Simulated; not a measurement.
# How long does PBE0 take for Li5H5?

Li5H5 has 10 atoms, and is taken here as neutral and with spin multiplicity 3, which need not be its ground state. A run at the PBE0-D4/def2-TZVP level (100 basis functions) needed 1.4 s, on 4 threads of an Arm Neoverse V2. Every run below took under ten seconds.

Neighbour distances: Li–Li 2.49 to 2.67 Å, Li–H 1.70 to 1.93 Å. Single points, computed with an electronic-structure code. Settings: def2-TZVP (100 functions); unrestricted; no search from other starts. Hardware for each run: 4 threads of an Arm Neoverse V2.
- PBE-D4 (started from an earlier run): 1.5 s; energy −40.41172 hartree
- r²SCAN-D4 (started from an earlier run): 4.2 s; energy −40.50773 hartree
- PBE0-D4: 1.4 s; energy −40.43381 hartree

No ratio to PBE-D4 is drawn for r²SCAN-D4 or PBE0-D4, because of different settings or a start from an earlier run.

The PBE0-D4 run was launched with `dft run in.yaml --threads 4 --pin off --events-out ev --progress --plain --max-ram 3916MiB`.

Times are wall-clock times, each measured once on a host shared with other jobs, which makes it rough. The program was a development build of December 2026, and later builds may differ in speed. Results belong to these settings; their convergence is not shown here.
